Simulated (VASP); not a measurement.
# The cost of calculations on ErCo2Ge2

The system is a crystal of composition ErCo2Ge2. A run at the r²SCAN level (5 atoms, 5×5×4 k mesh) needed 46 min in VASP, with 1 MPI rank on an Intel Xeon.

Cell: 5 atoms, space group I4/mmm, edges of 5.712 Å, angles of 140°, 140° and 57.8°, 15.25 Å³ per atom. Single points with forces and stress, run with VASP 6.6.1. Settings: plane waves to 600 eV with PAW (Co, Er, Ge_d); a 10×10×10 k mesh.
- LDA (spin-polarised; also populations): 73 min with 1 MPI rank on an Intel Xeon; no gap, pressure −4.5 GPa, largest force 0.312 eV/Å, net moment 2.38 μB
- PBEsol (no spin polarisation): 42 min with 1 MPI rank on an AMD EPYC 7R13 (Zen 3); no gap, pressure −0.4 GPa, largest force 0.152 eV/Å

No ratio is drawn from the two times, since the runs differ in hardware and settings.

Another cell: 5 atoms, space group I4/mmm, edges of 3.971, 3.971 and 5.711 Å, angles of 69.7°, 69.7° and 90°, 15.68 Å³ per atom. Single point with forces and stress, run with VASP 6.6.1. Settings: plane waves to 800 eV with PAW (Co, Er, Ge_d); a 5×5×4 k mesh; no spin polarisation; symmetry off. r²SCAN took 46 min with 1 MPI rank on an Intel Xeon. Result: no gap, pressure −2.7 GPa, largest force 0.829 eV/Å.

The forces show that the atoms are well away from equilibrium. The time of r²SCAN includes a first step with PBE, which took 24 min.

Each step of the r²SCAN run was launched with `mpirun -np 1 vasp_std > vasp.out`.

Each time is the wall time of a single run on a host shared with other jobs, which makes it rough. Some runs may not have reached the lowest state. Results belong to these settings; their convergence is not shown here.
